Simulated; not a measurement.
# Timings for CuSn24O48: PBE, HSE06 and more

The system is a supercell of composition CuSn24O48. A run at the HSE06 level (73 atoms, 1×1×1 k mesh) finished in 7.9 min, on 8 threads of an Intel Xeon at 2.5 GHz (Skylake/Cascade Lake). Every run below took under ten minutes.

Cell: 73 atoms, edges of 9.655, 9.655 and 9.714 Å, angles of 90°, 12.40 Å³ per atom. Single points with forces, run with an electronic-structure code. Settings: spin-polarised; total moment held.

| Method | Basis | k mesh | Gap (eV) | Largest force (eV/Å) | Net moment (μB) | Wall time | Hardware |
| --- | --- | --- | --- | --- | --- | --- | --- |
| PBE | PAW (an earlier set), 420 eV | 1×1×1 shifted | 0.20 | 0.519 | 1.00 | 68 s | 8 threads, Intel Xeon at 2.5 GHz (Skylake/Cascade Lake) |
| r²SCAN | PAW (an earlier set), 500 eV | 1×1×1 | 0.60 | 0.271 | 1.00 | 53 s | 8 threads, Intel Xeon at 2.5 GHz (Skylake/Cascade Lake) |
| HSE06 | PAW (an earlier set), 420 eV | 1×1×1 | 1.33 | 0.494 | 1.00 | 7.9 min | 8 threads, Intel Xeon at 2.5 GHz (Skylake/Cascade Lake) |
| HSE06 | PAW (an earlier set), 420 eV | 1×1×1 | 1.33 | 0.494 | 1.00 | 52 s | 1 × NVIDIA H100 + 4 threads, AMD EPYC 7R13 (Zen 3) |

No ratio to PBE is drawn for r²SCAN, HSE06 (CPU) or HSE06 (GPU), since the runs differ in hardware or settings. At one k point in this cell, the results of HSE06 (CPU) and HSE06 (GPU) may be off.

The HSE06 (CPU) run was launched with `dft run input.yaml --threads 8 --pin off --max-ram 19783MiB --backend cpu --events-out ev --progress --plain --runs-dir out`.

Times are wall-clock times, each measured once on a shared host, where other jobs can slow it. Other jobs may have used the GPU too. The program was a development build of December 2026, and later builds may differ in speed. With spin, its times can include a search for a lower state. Gaps lie between the cell's highest filled and lowest empty level on the k mesh. The results hold for the settings shown, and need not be converged.
